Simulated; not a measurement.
# Ga48CN46: results and run times by method

The system is a supercell of composition Ga48CN46 with a charge of +2 per cell. A run at the HSE06 level (95 atoms, 1×1×1 shifted k mesh) needed 38 s, on one NVIDIA GB200 GPU and 8 threads of an Arm Neoverse V2. Every run below took under a minute.

Cell: 95 atoms, edges of 9.548, 11.025 and 10.371 Å, angles of 90°, 11.49 Å³ per atom. Single point with forces, populations and analysis of states, computed with an electronic-structure code. Settings: plane waves to 420 eV with PAW; a 1×1×1 shifted k mesh; no spin polarisation; symmetry off. HSE06 took 38 s on one NVIDIA GB200 GPU and 8 threads of an Arm Neoverse V2. Result: gap 2.08 eV, largest force 0.192 eV/Å.

Starting cell: 95 atoms, edges of 9.548, 11.025 and 10.371 Å, angles of 90°, 11.49 Å³ per atom. Its atoms' positions may differ from those above. Relaxation of the atoms, computed with an electronic-structure code. Further output: populations. Settings: plane waves to 420 eV with PAW; a 1×1×1 shifted k mesh; no spin polarisation; symmetry off. PBEsol took 9.2 s on one NVIDIA GB200 GPU and 8 threads of an Arm Neoverse V2. Result: gap 1.18 eV.

The HSE06 run was launched with `dft run in.yaml --threads 8 --pin off --max-ram 118750MiB --runs-dir r --events-out ev --progress --plain --backend cuda --devices 0, --max-vram 170GiB`.

Each time is the wall time of a single run on a host shared with other jobs, which makes it rough. Other jobs may have used the GPU too. The program was a development build of December 2026, and later builds may differ in speed. Gaps lie between the cell's highest filled and lowest empty level on the k mesh. The results hold for the settings shown, and need not be converged.
